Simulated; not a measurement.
# Timings for ZnBSnSiH3: HF and r²SCAN

ZnBSnSiH3 has 7 atoms, and is taken here as neutral and with spin multiplicity 1. A run at the r²SCAN-D4/def2-SVP level (104 basis functions) needed 2.5 s, on 2 threads of an Arm Neoverse V2. Every run below took under ten seconds.

Neighbour distances include: Sn–Si 2.39 Å, B–Sn 2.25 Å, Zn–Si 2.46 Å, Si–H 1.49 Å. Single points, run with an electronic-structure code. Hardware for each run: 2 threads of an Arm Neoverse V2.
- r²SCAN-D4 (def2-SVP, 104 functions; no search from other starts; core potential): 2.5 s; energy −2309.37872 hartree, HOMO–LUMO gap 1.39 eV
- HF (STO-3G, 62 functions): 7.2 s; energy −8032.13238 hartree

No ratio is drawn from the two times, since the runs differ in settings.

The r²SCAN-D4/def2-SVP run was launched with `dft run input.yaml --threads 2 --pin off --max-ram 4350MiB --events-out events.jsonl --progress --plain --runs-dir runs`.

Each time is the wall time of a single run on a shared host, where other jobs can slow it. The times of the program are those of a development build of December 2026. Unless noted, its times include a search for a lower state from other starts. The results hold for the settings shown, and need not be converged.
